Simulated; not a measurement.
# Na8N: results and run times by method

Na8N has 9 atoms, and is taken here with a charge of −1 and with spin multiplicity 1. A run at the CCSD(T)/def2-SVPD level (164 basis functions) finished in 2.8 min, on 4 threads of an Intel Xeon Platinum 8259CL (Cascade Lake), building on an earlier run. Every run below took under five minutes.

Neighbour distances: Na–Na 3.17 to 4.01 Å, Na–N 2.23 to 2.31 Å. Single points, run with an electronic-structure code. Settings: no search from other starts. Hardware for each run: 4 threads of an Intel Xeon Platinum 8259CL (Cascade Lake).

| Method | Basis | Energy (hartree) | Correlation energy (hartree) | HOMO–LUMO gap (eV) | Wall time | Notes |
| --- | --- | --- | --- | --- | --- | --- |
| PBE-D4 | def2-TZVPD (317 functions) | −1352.21039 | – | 0.69 | 11 s | started from an earlier run; also forces |
| r²SCAN-D4 | def2-TZVPD (317 functions) | −1352.89466 | – | 0.76 | 16 s | started from an earlier run |
| HF | STO-3G (77 functions) | −1330.81047 | – | 4.66 | 0.55 s |  |
| BHLYP-D4 | def2-TZVPD (317 functions) | −1353.04382 | – | 1.85 | 25 s | started from an earlier run |
| PBE0-D4 | def2-TZVPD (317 functions) | −1352.29520 | – | 1.31 | 22 s | started from an earlier run |
| r²SCAN0-D4 | def2-TZVPD (317 functions) | −1352.81332 | – | 1.33 | 23 s | started from an earlier run |
| PBE-QIDH | def2-TZVPD (317 functions) | −1351.98993 | – | – | 25 s | 9 frozen orbitals; started from an earlier run |
| MP2 | def2-TZVPD (317 functions) | −1350.98709 | −1.71973 | – | 68 s | 9 frozen orbitals; started from an earlier run |
| CCSD(T) | def2-SVPD (164 functions) | −1349.13577 | −0.40067 | – | 2.8 min | 9 frozen orbitals; started from an earlier run |

No ratio to PBE-D4/def2-TZVPD is drawn for the higher levels, since the runs differ in settings. The highest filled level lies above zero in at least one run, where the extra charge is then held only by the finite basis.

The CCSD(T)/def2-SVPD run was launched with `dft run in.yaml --threads 4 --pin off --events-out ev --progress --plain --max-ram 4787MiB`.

Each time is the wall time of a single run on a shared host, where other jobs can slow it. The program was a development build of December 2026, and later builds may differ in speed. Results belong to these settings; their convergence is not shown here.
